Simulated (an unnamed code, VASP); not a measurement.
How long does r²SCAN take for CaSnTe3?

The system is a crystal of composition CaSnTe3. A relaxation of cell and atoms at the r²SCAN+rVV10 level (5 atoms, 4×4×4 k mesh) took 25 s in the unnamed code, on 2 threads of an Arm Neoverse V2.

Starting cell: 5 atoms, space group Pm-3m, edges of 5.629 Å, angles of 90°, 35.68 Å³ per atom. Relaxation of cell and atoms, run with the unnamed code. Settings: plane waves to 500 eV with PAW; a 4×4×4 k mesh; no spin polarisation. r²SCAN+rVV10 took 25 s on 2 threads of an Arm Neoverse V2. Result: relaxed volume 36.29 Å³/atom, no gap.

Another cell: 10 atoms, space group Pm, edges of 4.350, 12.234 and 6.337 Å, angles of 97.2°, 90° and 90°, 33.45 Å³ per atom. Single point with forces and stress, run with VASP 6.6.1. Settings: plane waves to 500 eV with PAW (Ca_sv, Sn_d, Te); a 4×2×4 k mesh; no spin polarisation; PBEsol. Result: gap 0.47 eV, pressure 0.1 GPa, largest force 0.022 eV/Å.

The r²SCAN+rVV10 run was launched with:
    dft run input.yaml --threads 2 --pin off --max-ram 2211MiB --backend cpu --events-out ev --progress --plain --runs-dir out

Times are wall-clock times, each measured once on a host shared with other jobs, which makes it rough. The unnamed code was a development build of December 2026, and later builds may differ in speed. Gaps are read on the k mesh, which can miss the band edges. The results hold for the settings shown, and need not be converged.
